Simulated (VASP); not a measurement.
# WMo2Te4S2: results and run times by method

The system is a crystal of composition WMo2Te4S2. A run at the r²SCAN level (9 atoms, 9×9×1 k mesh) needed 31 min in VASP, with 1 MPI rank on an AMD EPYC 7R43 (Zen 3).

Cell: 9 atoms, space group P-6m2, edges of 3.423, 3.423 and 31.605 Å, angles of 90°, 90° and 120°, 35.63 Å³ per atom. Single points with forces and stress, computed with VASP 6.6.1. Settings: no spin polarisation.

| Method | Basis | k mesh | Gap (eV) | Largest force (eV/Å) | Wall time | Hardware | Notes |
| --- | --- | --- | --- | --- | --- | --- | --- |
| LDA | PAW (Mo_sv, S, Te, W_sv), 500 eV | 8×8×1 | 0.23 | 0.593 | 4.2 min | 1 MPI rank, AMD EPYC (Zen 5) | also fields on a grid |
| PBEsol | PAW (Mo_sv, S, Te, W_sv), 520 eV | 9×9×1 | 0.16 | 0.412 | 6.5 min | 1 MPI rank, Intel Xeon Platinum 8488C (Sapphire Rapids) | also fields on a grid |
| r²SCAN | PAW (Mo_sv, S, Te, W_sv), 520 eV | 9×9×1 | 0.05 | 0.250 | 31 min | 1 MPI rank, AMD EPYC 7R43 (Zen 3) |  |

No ratio to LDA is drawn for r²SCAN, since the runs differ in hardware and settings. From PBEsol to r²SCAN the gap goes from 0.16 to 0.05 eV. The time of r²SCAN includes a first step with PBE, which took 3.5 min. A busy host probably lengthened the run of r²SCAN.

Each step of the r²SCAN run was launched with `mpirun -np 1 vasp_std > vasp.out`.

Each time is the wall time of a single run on a shared host, where other jobs can slow it. Gaps are read on the k mesh, which can miss the band edges. Results belong to these settings; their convergence is not shown here.
